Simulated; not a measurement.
# What PBE and CCSDT(Q) cost for ZrCl2

ZrCl2 has 3 atoms, and is taken here with a charge of +1 and with spin multiplicity 6, which need not be its ground state. A run at the CCSDT(Q)/def2-SVP level (67 basis functions) needed 75 s, on one NVIDIA H100 GPU and 2 threads of an AMD EPYC 7R13 (Zen 3).

Neighbour distances: Zr–Cl 2.54 Å. Single points, run with an electronic-structure code. Settings: def2-SVP (67 functions); unrestricted; core potential.

| Method | Energy (hartree) | Correlation energy (hartree) | Wall time | Hardware | Notes |
| --- | --- | --- | --- | --- | --- |
| PBE | −966.32654 | – | 27 s | 1 thread, AMD EPYC 7R13 (Zen 3) |  |
| r²SCAN | −966.65556 | – | 2.3 min | 1 thread, AMD EPYC 7R13 (Zen 3) | also forces |
| HF | −964.85706 | – | 15 s | 1 thread, AMD EPYC 7R13 (Zen 3) |  |
| B3LYP | −966.72603 | – | 8.5 s | 1 thread, AMD EPYC 7R13 (Zen 3) |  |
| PBE0 | −966.36917 | – | 9.0 s | 1 thread, AMD EPYC 7R13 (Zen 3) | also forces |
| r²SCANh | −966.63610 | – | 75 s | 1 thread, AMD EPYC 7R13 (Zen 3) |  |
| B2PLYP | −966.21984 | – | 25 s | 1 thread, AMD EPYC 7R13 (Zen 3) | 14 frozen orbitals |
| RPA@PBE | −965.34411 | −0.56018 | 30 s | 1 thread, AMD EPYC 7R13 (Zen 3) | 14 frozen orbitals |
| CCSDT(Q) | −965.17183 | −0.31476 | 75 s | 1 × NVIDIA H100 + 2 threads, AMD EPYC 7R13 (Zen 3) | 14 frozen orbitals |

No ratio to PBE is drawn for the higher levels, because of different hardware or settings or searches for a lower state. The T1 diagnostic reaches 0.083, so coupled cluster is less dependable here than usual.

The CCSDT(Q) run was launched with `dft run in.yaml --threads 2 --pin off --events-out ev --progress --plain --max-ram 24576MiB --backend cuda --devices 0, --max-vram 18GiB`.

Each time is the wall time of a single run on a host shared with other jobs, which makes it rough. Other jobs may have used the GPU too. The program was a development build of December 2026, and later builds may differ in speed. Unless noted, its times include a search for a lower state from other starts. The results hold for the settings shown, and need not be converged.
